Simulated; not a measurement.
# Timings for Al6N7H20: PBE and PBE0

Al6N7H20 has 33 atoms, and is taken here as neutral and with spin multiplicity 2. A run at the PBE0-D4/def2-TZVP level (559 basis functions) took 6.5 s, on one NVIDIA H100 GPU and 2 threads of an AMD EPYC 7R13 (Zen 3), building on an earlier run.

Neighbour distances: Al–N 1.91 to 1.98 Å, Al–H 1.60 to 1.62 Å, N–H 1.03 to 1.06 Å. Single points, run with an electronic-structure code. Settings: def2-TZVP (559 functions); unrestricted; no search from other starts; density fitting; started from an earlier run. Each run used one NVIDIA H100 GPU and 2 threads of an AMD EPYC 7R13 (Zen 3).

| Method | Energy (hartree) | Wall time |
| --- | --- | --- |
| PBE-D4 | −1849.32032 | 5.5 s |
| PBE0-D4 | −1849.49070 | 6.5 s |

No ratio is drawn from the two times, because of a start from an earlier run.

The PBE0-D4 run was launched with `dft run in.yaml --threads 2 --pin off --events-out ev --progress --plain --max-ram 22528MiB --backend cuda --devices 0, --max-vram 18GiB`.

Each time is the wall time of a single run on a shared host, where other jobs can slow it. Other jobs may have used the GPU too. The program was a development build of December 2026, and later builds may differ in speed. The results hold for the settings shown, and need not be converged.
